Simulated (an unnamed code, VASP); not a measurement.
# TiB: results and run times by method

The system is a crystal of composition TiB. A relaxation of cell and atoms at the r²SCAN level (2 atoms, 6×6×6 k mesh) finished in 8.0 s in the unnamed code, on 1 thread of a virtual AMD Turin (Zen 5).

Starting cell: 2 atoms, space group Pm-3m, edges of 2.725 Å, angles of 90°, 10.12 Å³ per atom. Relaxation of cell and atoms, run with the unnamed code. Settings: plane waves to 500 eV with PAW; a 6×6×6 k mesh; no spin polarisation. r²SCAN took 8.0 s on 1 thread of a virtual AMD Turin (Zen 5). Result: relaxed volume 10.79 Å³/atom, no gap.

Another cell: 2 atoms, space group Pm-3m, edges of 2.790 Å, angles of 90°, 10.86 Å³ per atom. Single point, run with VASP 6.6.1. Settings: plane waves to 500 eV with PAW (B, Ti_sv); an 8×8×8 k mesh; no spin polarisation; PBE. Result: no gap, pressure 0.0 GPa.

The r²SCAN run was launched with `dft run input.yaml --threads 1 --pin off --max-ram 3072MiB --backend cpu --events-out ev --progress --plain --runs-dir out`.

Each time is the wall time of a single run on a host shared with other jobs, which makes it rough. The unnamed code was a development build of December 2026, and later builds may differ in speed. The results hold for the settings shown, and need not be converged.
